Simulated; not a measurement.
# Timings for InGePH4: r²SCAN, CCSD(T) and more

InGePH4 has 7 atoms, and is taken here as neutral and with spin multiplicity 1. A run at the CCSD(T)/def2-TZVP level (159 basis functions) needed 59 s, on 2 threads of an Arm Neoverse V1. Every run below took under a minute.

Neighbour distances include: In–Ge 3.11 Å, In–P 2.84 Å, Ge–P 2.44 Å, Ge–H 1.66 Å. Single points, computed with an electronic-structure code. Settings: core potential. Each one ran with 2 threads of an Arm Neoverse V1.
- PBE0 (def2-TZVPD, 189 functions; also forces): 8.4 s; energy −2610.53111 hartree, HOMO–LUMO gap 4.20 eV, dipole 1.92 D
- CCSD(T) (def2-TZVP, 159 functions; 18 frozen orbitals): 59 s; energy −2608.39190 hartree, correlation energy −0.73545 hartree

No cost ratio is given, since the runs differ in settings.

Another geometry was used too. Neighbour distances include: In–Ge 3.00 Å, In–P 2.77 Å, Ge–P 2.40 Å, Ge–H 1.58 to 1.79 Å. Single point, run with an electronic-structure code. Settings: def2-SVP (96 functions); no search from other starts; core potential. r²SCAN-D4 took 1.8 s on 2 threads of an Arm Neoverse V1. Result: energy −2610.55659 hartree.

The CCSD(T)/def2-TZVP run was launched with `dft run input.yaml --threads 2 --pin off --max-ram 4350MiB --events-out events.jsonl --progress --plain --runs-dir runs`.

Each time is the wall time of a single run on a shared host, where other jobs can slow it. The program was a development build of December 2026, and later builds may differ in speed. Unless noted, its times include a search for a lower state from other starts. The results hold for the settings shown, and need not be converged.
